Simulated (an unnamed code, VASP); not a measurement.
The cost of calculations on GeSi

The system is a slab of composition GeSi. A run at the HSE06 level (2 atoms, 6×6×1 k mesh) finished in 70 s in the unnamed code, on 4 threads of an Intel Xeon at 2.8 GHz (Skylake/Cascade Lake).

Cell: 2 atoms, edges of 3.910, 3.910 and 24.600 Å, angles of 90°, 90° and 120°. Single points with forces and stress, computed with the unnamed code. Settings: no spin polarisation.

Method  Basis        k mesh   Gap (eV)  Largest force (eV/Å)  Wall time  Hardware                                                 Notes
PBE     PAW, 420 eV  12×12×1  none      0.204                 4.9 s      4 threads, Intel Xeon at 2.8 GHz (Skylake/Cascade Lake)  also bands on a path
r²SCAN  PAW, 500 eV  12×12×1  0.04      0.004                 10 s       4 threads, Intel Xeon at 2.8 GHz (Skylake/Cascade Lake)  also bands on a path
HSE06   PAW, 420 eV  6×6×1    0.02      0.046                 70 s       4 threads, Intel Xeon at 2.8 GHz (Skylake/Cascade Lake)  also bands on a path
PBE0    PAW, 420 eV  6×6×1    0.49      0.033                 63 s       1 × NVIDIA H100 + 2 threads, AMD EPYC 7R13 (Zen 3)

No ratio to PBE is drawn for r²SCAN, HSE06 or PBE0, since the runs differ in hardware or settings.

The cell is the same as above. Single points with forces and stress, computed with VASP 6.6.1. Settings: a 6×6×1 k mesh; no spin polarisation.

Method  Basis                   Gap (eV)  Largest force (eV/Å)
PBE     PAW (Ge_d, Si), 410 eV  none      0.197
r²SCAN  PAW (Ge_d, Si), 450 eV  0.03      0.003
PBE0    PAW (Ge_d, Si), 410 eV  0.54      0.017

PBE0 gives a gap of 0.54 eV where PBE gives none.

The starting cell is the same as above. Relaxation of the atoms and part of the cell, computed with the unnamed code. Settings: plane waves to 420 eV with PAW; a 6×6×1 k mesh; no spin polarisation. HSE06 took 2.7 min on one NVIDIA H100 GPU and 2 threads of an AMD EPYC 7R13 (Zen 3). Result: gap 0.02 eV.

Another structure of this composition, at the start: 2 atoms, edges of 3.940, 3.940 and 24.600 Å, angles of 90°, 90° and 120°. Relaxations of the atoms and part of the cell, run with the unnamed code. Settings: a 6×6×1 k mesh; no spin polarisation. Hardware for each run: one NVIDIA H100 GPU and 2 threads of an AMD EPYC 7R13 (Zen 3).

Method  Basis        Gap (eV)  Wall time
PBEsol  PAW, 420 eV  0.02      41 s
r²SCAN  PAW, 500 eV  0.03      17 s

No ratio is drawn from the two times, since the runs differ in settings.

The HSE06 (single point) run was launched with:
    dft run input.yaml --threads 4 --pin off --max-ram 5529MiB --backend cpu --events-out ev --progress --plain --runs-dir out

Each time is the wall time of a single run on a host shared with other jobs, which makes it rough. Other jobs may have used the GPU too. The times of the unnamed code are those of a development build of December 2026. Gaps lie between the cell's highest filled and lowest empty level on the k mesh. Results belong to these settings; their convergence is not shown here.
